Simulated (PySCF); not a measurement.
# What KT2 and PBE0 cost for C6H14PS

C6H14PS (SMILES C[P+]1(C)CCSCC1) has 22 atoms, and is taken here with a charge of +1 and with spin multiplicity 1. An NMR calculation at the PBE0/pcSseg-1 level (220 basis functions) took 72 s in PySCF, on 1 thread of an Arm Neoverse N1. Every run below took under five minutes.

Neighbour distances: C–S 1.81 Å, C–P 1.80 to 1.81 Å, C–C 1.53 Å, C–H 1.10 Å. NMR calculations, computed with PySCF 2.14.0 (with in-house routines). Settings: pcSseg-1 (220 functions); density fitting. Hardware for each run: 1 thread of an Arm Neoverse N1.

| Method | Mean C shielding (ppm) | Mean H shielding (ppm) | HOMO–LUMO gap (eV) | Wall time | Notes |
| --- | --- | --- | --- | --- | --- |
| KT2 | 161.2 | 28.92 | 4.93 | 95 s |  |
| PBE0 | 164.1 | 29.00 | 7.73 | 72 s | continuum solvent, methanol |

No cost ratio is given, since the runs differ in settings.

Each time is the wall time of a single run on a shared host, where other jobs can slow it. Results belong to these settings; their convergence is not shown here.
